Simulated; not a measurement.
# What HF and r²SCAN cost for CHBCa

CHBCa (SMILES B#[C][CaH]) has 4 atoms, and is taken here as neutral and with spin multiplicity 1. A run at the r²SCAN-D4/def2-SVP level (57 basis functions) needed 2.1 s, on 1 thread of an AMD EPYC 7R43 (Zen 3). Every run below took under ten seconds.

Neighbour distances: Ca–C 2.23 Å, B–C 1.31 Å, Ca–H 1.78 Å. Single points, computed with an electronic-structure code. Each one ran with 1 thread of an AMD EPYC 7R43 (Zen 3).

| Method | Basis | Energy (hartree) | Wall time | Notes |
| --- | --- | --- | --- | --- |
| r²SCAN-D4 | def2-SVP (57 functions) | −740.65288 | 2.1 s | no search from other starts |
| HF | STO-3G (24 functions) | −731.90869 | 0.30 s |  |

No ratio is drawn from the two times, since the runs differ in settings.

The r²SCAN-D4/def2-SVP run was launched with `dft run input.yaml --threads 1 --pin off --max-ram 2610MiB --events-out events.jsonl --progress --plain --runs-dir runs`.

Each time is the wall time of a single run on a shared host, where other jobs can slow it. The program was a development build of December 2026, and later builds may differ in speed. Unless noted, its times include a search for a lower state from other starts. Results belong to these settings; their convergence is not shown here.
